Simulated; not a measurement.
# How long does PBE0 take for C3H6OSi?

C3H6OSi has 11 atoms, and is taken here as neutral and with spin multiplicity 1. A geometry optimisation at the PBE0-D4/def2-SVP level (104 basis functions) finished in 27 s, on 1 thread of an Arm Neoverse V2. Every run below took under a minute.

Neighbour distances at the start include: Si–O 1.76 Å, Si–C 1.84 to 2.19 Å, C–O 1.40 Å, C–C 1.37 to 1.49 Å. Geometry optimisation, computed with an electronic-structure code. Settings: def2-SVP (104 functions). PBE0-D4 took 27 s on 1 thread of an Arm Neoverse V2. Result: energy −482.05966 hartree, dipole 1.01 D.

Neighbour distances at the start include: Si–O 1.72 Å, Si–C 1.87 to 2.29 Å, C–O 1.32 Å, C–C 1.33 to 1.51 Å. Geometry optimisation, run with an electronic-structure code. Settings: 6-31G* (91 functions). PBE took 30 s on 1 thread of an Arm Neoverse V2. Result: energy −482.21898 hartree, dipole 1.18 D.

The PBE0-D4/def2-SVP run was launched with `dft run input.yaml --threads 1 --pin off --max-ram 2560MiB --backend cpu --events-out ev --progress --plain --runs-dir out`.

Times are wall-clock times, each measured once on a shared host, where other jobs can slow it. The program was a development build of December 2026, and later builds may differ in speed. Unless noted, its times include a search for a lower state from other starts. Results belong to these settings; their convergence is not shown here.
